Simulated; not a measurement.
# LiZn63S64 at 3 levels of theory: results, times and hardware

The system is a supercell of composition LiZn63S64 with a charge of +1 per cell. A run at the HSE06 level (128 atoms, 1×1×1 shifted k mesh) needed 3.0 min, on one NVIDIA H100 GPU and 4 threads of an AMD EPYC 7R13 (Zen 3), building on an earlier run. Every run below took under five minutes.

Cell: 128 atoms, edges of 15.397 Å, angles of 60°, 20.16 Å³ per atom. Single points with forces, run with an electronic-structure code. Settings: no spin polarisation. Hardware for each run: one NVIDIA H100 GPU and 4 threads of an AMD EPYC 7R13 (Zen 3).
- PBE (plane waves to 420 eV with PAW (an earlier set); 2×2×2 shifted mesh; started from an earlier run; also populations and analysis of states): 45 s; no gap, largest force 0.037 eV/Å
- r²SCAN (plane waves to 500 eV with PAW (an earlier set); 1×1×1 shifted mesh): 18 s; no gap, largest force 0.144 eV/Å
- HSE06 (plane waves to 420 eV with PAW (an earlier set); 1×1×1 shifted mesh; started from an earlier run; also populations and analysis of states): 3.0 min; largest force 0.059 eV/Å

No ratio to PBE is drawn for r²SCAN or HSE06, since the runs differ in settings. At one k point in this cell, the results of HSE06 may be off.

Each time is the wall time of a single run on a shared host, where other jobs can slow it. Other jobs may have used the GPU too. The times of the program are those of a development build of December 2026. The 1×1×1 mesh is coarse, and a denser one would cost more. Results belong to these settings; their convergence is not shown here.
